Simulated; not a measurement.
# Sn5SiC6 at 2 levels of theory: results, times and hardware

The system is a crystal of composition Sn5SiC6. A relaxation of cell and atoms at the r²SCAN level (12 atoms, 6×6×6 k mesh) took 8.3 min, on 2 threads of an Arm Neoverse N1.

Starting cell: 12 atoms, space group P31m, edges of 5.705, 6.032 and 6.032 Å, angles of 120°, 90° and 90°, 14.98 Å³ per atom. Relaxation of cell and atoms, run with an electronic-structure code. Settings: plane waves to 500 eV with PAW; a 6×6×6 k mesh; no spin polarisation. r²SCAN took 8.3 min on 2 threads of an Arm Neoverse N1. Result: relaxed volume 14.94 Å³/atom, gap 1.73 eV.

Starting cell: 12 atoms, space group P31m, edges of 5.747, 6.075 and 6.075 Å, angles of 120°, 90° and 90°, 15.31 Å³ per atom. Relaxation of cell and atoms, run with an electronic-structure code. Further output: fields on a grid. Settings: plane waves to 420 eV with PAW; a 6×6×6 k mesh; no spin polarisation. PBE took 3.2 min on 2 threads of an Intel Xeon Platinum 8259CL (Cascade Lake). Result: relaxed volume 15.26 Å³/atom, gap 1.33 eV.

The r²SCAN run was launched with `dft run input.yaml --threads 2 --pin off --max-ram 5120MiB --backend cpu --events-out ev --progress --plain --runs-dir out`.

Times are wall-clock times, each measured once on a host shared with other jobs, which makes it rough. The program was a development build of December 2026, and later builds may differ in speed. Gaps are read on the k mesh, which can miss the band edges. The results hold for the settings shown, and need not be converged.
